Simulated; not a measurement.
CH3AgGa: results and run times by method

CH3AgGa (SMILES [CH3][Ga+][Ag]) has 6 atoms, and is taken here with a charge of +1 and with spin multiplicity 1. A run at the CCSD(T)/def2-TZVP level (137 basis functions) needed 99 s, on 1 thread of an Arm Neoverse V1.

Neighbour distances: Ag–Ga 2.45 Å, Ga–C 1.94 Å, C–H 1.10 Å. Single points, computed with an electronic-structure code. Settings: core potential. Hardware for each run: 1 thread of an Arm Neoverse V1.

Method   Basis                       Energy (hartree)  Correlation energy (hartree)  HOMO–LUMO gap (eV)  Wall time  Notes
PBE0     def2-TZVPD (158 functions)  −2111.24439       –                             5.15                9.9 s      also forces
CCSD(T)  def2-TZVP (137 functions)   −2109.65754       −0.85015                      –                   99 s       10 frozen orbitals

No ratio is drawn from the two times, since the runs differ in settings.

Another geometry was used too. Neighbour distances: Ag–Ga 2.58 Å, Ga–C 2.05 Å, C–H 1.10 Å. Single point, computed with an electronic-structure code. Settings: def2-SVP (92 functions); no search from other starts; core potential. r²SCAN-D4 took 3.3 s on 1 thread of an Arm Neoverse V1. Result: energy −2111.22972 hartree.

The CCSD(T)/def2-TZVP run was launched with:
    dft run input.yaml --threads 1 --pin off --max-ram 2610MiB --events-out events.jsonl --progress --plain --runs-dir runs

Times are wall-clock times, each measured once on a host shared with other jobs, which makes it rough. The times of the program are those of a development build of December 2026. Unless noted, its times include a search for a lower state from other starts. The results hold for the settings shown, and need not be converged.
